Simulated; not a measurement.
C4H12Ge: results and run times by method

C4H12Ge has 17 atoms, and is taken here with a charge of −1 and with spin multiplicity 2. A run at the B2PLYP/def2-TZVPPD level took 98 s, on 8 threads of an Intel Xeon at 2.5 GHz (Skylake/Cascade Lake).

Neighbour distances: Ge–C 1.96 Å, C–H 1.10 Å. Single points, run with an electronic-structure code. Settings: def2-TZVPPD; unrestricted. Each one ran with 8 threads of an Intel Xeon at 2.5 GHz (Skylake/Cascade Lake).

Method     Energy (hartree)  Wall time  Notes
LDA        −2232.00435       20 s
PBE-D4     −2236.16848       38 s
r²SCAN-D4  −2236.59571       54 s
B3LYP-D4   −2236.79172       66 s
PBE0-D4    −2236.25200       73 s
ωB97M-V    −2236.46729       4.7 min
B2PLYP     −2236.17599       98 s       13 frozen orbitals

No ratio to PBE-D4 is drawn for the higher levels, because of searches for a lower state.

The B2PLYP run was launched with:
    dft run input.yaml --threads 8 --pin off --max-ram 22528MiB --backend cpu --events-out ev --progress --plain --runs-dir out

Times are wall-clock times, each measured once on a shared host, where other jobs can slow it. The times of the program are those of a development build of December 2026. Unless noted, its times include a search for a lower state from other starts. Results belong to these settings; their convergence is not shown here.
